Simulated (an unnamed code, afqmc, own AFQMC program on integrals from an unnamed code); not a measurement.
C2H7NV at 9 levels of theory: results, times and hardware

C2H7NV has 11 atoms, and is taken here as neutral and with spin multiplicity 4, which need not be its ground state. A run at the CCSD(T)/def2-TZVPP level (255 basis functions) finished in 2.1 min in the unnamed code, on one NVIDIA H100 GPU and 1 thread of an AMD EPYC 7R13 (Zen 3).

Neighbour distances: V–N 1.82 Å, V–C 2.04 Å, N–H 1.02 Å, C–H 1.10 to 1.11 Å. Single points, run with the unnamed code. Settings: unrestricted. Each run used one NVIDIA H100 GPU and 1 thread of an AMD EPYC 7R13 (Zen 3).

Method   Basis                       Energy (hartree)  Correlation energy (hartree)  Wall time  Notes
PBE      def2-TZVP (180 functions)   −1078.73493       –                             24 s
r²SCAN   def2-TZVP (180 functions)   −1079.03052       –                             24 s
B3LYP    def2-TZVP (180 functions)   −1079.16040       –                             14 s
PBE0     def2-TZVP (180 functions)   −1078.75035       –                             21 s
ωB97M-V  def2-TZVP (180 functions)   −1078.97413       –                             30 s
B2PLYP   def2-TZVP (180 functions)   −1078.72441       –                             14 s       12 frozen orbitals
MP2      def2-QZVPP (474 functions)  −1077.85516       −0.71337                      18 s       12 frozen orbitals
CCSD(T)  def2-TZVPP (255 functions)  −1077.87951       −0.76224                      2.1 min    12 frozen orbitals

No ratio to PBE/def2-TZVP is drawn for the higher levels, because of different settings or searches for a lower state.

The geometry is the same as above. Single point, run with afqmc (an in-house AFQMC program). Settings: def2-SVP (108 functions); unrestricted; 25 correlated electrons; integrals made beforehand. AFQMC/CISD (phaseless, with the CISD trial state; statistical error 0.50 millihartree) result: energy −1077.45081 hartree.

The CCSD(T)/def2-TZVPP run was launched with:
    dft run in.yaml --threads 1 --pin off --events-out ev --progress --plain --max-ram 16896MiB --backend cuda --devices 0, --max-vram 18GiB

Each time is the wall time of a single run on a host shared with other jobs, which makes it rough. Other jobs may have used the GPU too. The unnamed code was a development build of December 2026, and later builds may differ in speed. Unless noted, its times include a search for a lower state from other starts. Results belong to these settings; their convergence is not shown here.
